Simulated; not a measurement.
# CH2FNaO at 4 levels of theory: results, times and hardware

CH2FNaO has 6 atoms, and is taken here with a charge of +1 and with spin multiplicity 2. A run at the MP2/def2-TZVPP level (153 basis functions) took 2.7 s, on 2 threads of an Arm Neoverse V1. Every run below took under ten seconds.

Neighbour distances include: Na–F 2.34 Å, Na–O 2.35 Å, Na–C 2.90 Å, C–F 1.37 Å. Single points, run with an electronic-structure code. Settings: unrestricted. Each run used 2 threads of an Arm Neoverse V1.

| Method | Basis | Energy (hartree) | Correlation energy (hartree) | Wall time | Notes |
| --- | --- | --- | --- | --- | --- |
| PBE0 | def2-TZVPD (170 functions) | −376.19639 | – | 5.7 s | also forces |
| MP2 | def2-TZVPP (153 functions) | −375.86609 | −0.78743 | 2.7 s | 4 frozen orbitals |
| CCSD(T) | def2-SVP (67 functions) | −375.27601 | −0.51374 | 7.5 s | 4 frozen orbitals |

No ratio to PBE0/def2-TZVPD is drawn for MP2/def2-TZVPP or CCSD(T)/def2-SVP, since the runs differ in settings.

Another geometry was used too. Neighbour distances include: Na–F 2.06 Å, Na–O 2.30 Å, Na–C 2.64 Å, C–F 1.35 Å. Single point, computed with an electronic-structure code. Settings: def2-SVP (67 functions); unrestricted; no search from other starts. r²SCAN-D4 took 2.0 s on 2 threads of an Arm Neoverse V1. Result: energy −376.07276 hartree.

The MP2/def2-TZVPP run was launched with `dft run input.yaml --threads 2 --pin off --max-ram 4350MiB --events-out events.jsonl --progress --plain --runs-dir runs`.

Times are wall-clock times, each measured once on a host shared with other jobs, which makes it rough. The times of the program are those of a development build of December 2026. Unless noted, its times include a search for a lower state from other starts. The results hold for the settings shown, and need not be converged.
